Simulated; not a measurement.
# C4H5ClN2S at 2 levels of theory: results, times and hardware

C4H5ClN2S (SMILES CSc1n[nH]cc1Cl) has 13 atoms, and is taken here as neutral and with spin multiplicity 1. A run at the r²SCAN-D4/def2-SVP level (145 basis functions) needed 2.1 s, on 4 threads of an Arm Neoverse V1. Every run below took under ten seconds.

Neighbour distances include: C–Cl 1.71 Å, C–S 1.74 to 1.81 Å, N–N 1.34 Å, C–N 1.32 to 1.35 Å. Single points, run with an electronic-structure code. Each one ran with 4 threads of an Arm Neoverse V1.

| Method | Basis | Energy (hartree) | Wall time | Notes |
| --- | --- | --- | --- | --- |
| r²SCAN-D4 | def2-SVP (145 functions) | −1122.63835 | 2.1 s | no search from other starts |
| HF | STO-3G (53 functions) | −1107.73764 | 0.24 s |  |

No ratio is drawn from the two times, since the runs differ in settings.

The r²SCAN-D4/def2-SVP run was launched with `dft run input.yaml --threads 4 --pin off --max-ram 7830MiB --events-out events.jsonl --progress --plain --runs-dir runs`.

Times are wall-clock times, each measured once on a shared host, where other jobs can slow it. The times of the program are those of a development build of December 2026. Unless noted, its times include a search for a lower state from other starts. The results hold for the settings shown, and need not be converged.
